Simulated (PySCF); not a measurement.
# The cost of calculations on C4H7GeNO2

C4H7GeNO2 (SMILES COc1cno[c]1[GeH3]) has 15 atoms, and is taken here as neutral and with spin multiplicity 1. A run at the PBE0/def2-SVP level (165 basis functions) needed 12 s in PySCF, on 1 thread of an Arm Neoverse V1. Every run below took under a minute.

Neighbour distances include: Ge–C 1.94 Å, N–O 1.34 Å, C–O 1.35 to 1.40 Å, C–N 1.30 Å. NMR calculation, computed with PySCF 2.14.0 (with in-house routines). Settings: pcSseg-1 (195 functions); density fitting; continuum solvent, methanol. mPW1PW91 took 32 s on 1 thread of an Arm Neoverse V1. Result: mean C shielding 54.7 ppm, mean H shielding 26.79 ppm, HOMO–LUMO gap 6.28 eV.

The geometry is the same as above. Single point, run with PySCF 2.14.0 (with in-house routines). Settings: def2-SVP (165 functions); density fitting; continuum solvent, methanol. PBE0 took 12 s on 1 thread of an Arm Neoverse V1. Result: energy −2437.56162 hartree, HOMO–LUMO gap 6.32 eV, dipole 4.63 D.

Each time is the wall time of a single run on a host shared with other jobs, which makes it rough. Results belong to these settings; their convergence is not shown here.
